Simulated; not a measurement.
# How long does r²SCAN take for AlSbPO?

AlSbPO (SMILES [O-][Al+][P]=[Sb]) has 4 atoms, and is taken here as neutral and with spin multiplicity 2. A run at the r²SCAN-D4/def2-SVP level (76 basis functions) took 3.3 s, on 1 thread of an Intel Xeon 6975P-C (Granite Rapids).

Neighbour distances: Sb–P 2.36 Å, Al–P 2.31 Å, Al–O 1.57 Å. Single points, computed with an electronic-structure code. Settings: unrestricted. Hardware for each run: 1 thread of an Intel Xeon 6975P-C (Granite Rapids).
- r²SCAN-D4 (def2-SVP, 76 functions; no search from other starts; core potential): 3.3 s; energy −899.01081 hartree
- HF (STO-3G, 50 functions): 12 s; energy −6901.07698 hartree

No cost ratio is given, since the runs differ in settings. ⟨S²⟩ of the unrestricted determinant reaches 1.88, against 0.75 for a pure spin state.

The r²SCAN-D4/def2-SVP run was launched with `dft run input.yaml --threads 1 --pin off --max-ram 2610MiB --events-out events.jsonl --progress --plain --runs-dir runs`.

Times are wall-clock times, each measured once on a shared host, where other jobs can slow it. The program was a development build of December 2026, and later builds may differ in speed. Unless noted, its times include a search for a lower state from other starts. The results hold for the settings shown, and need not be converged.
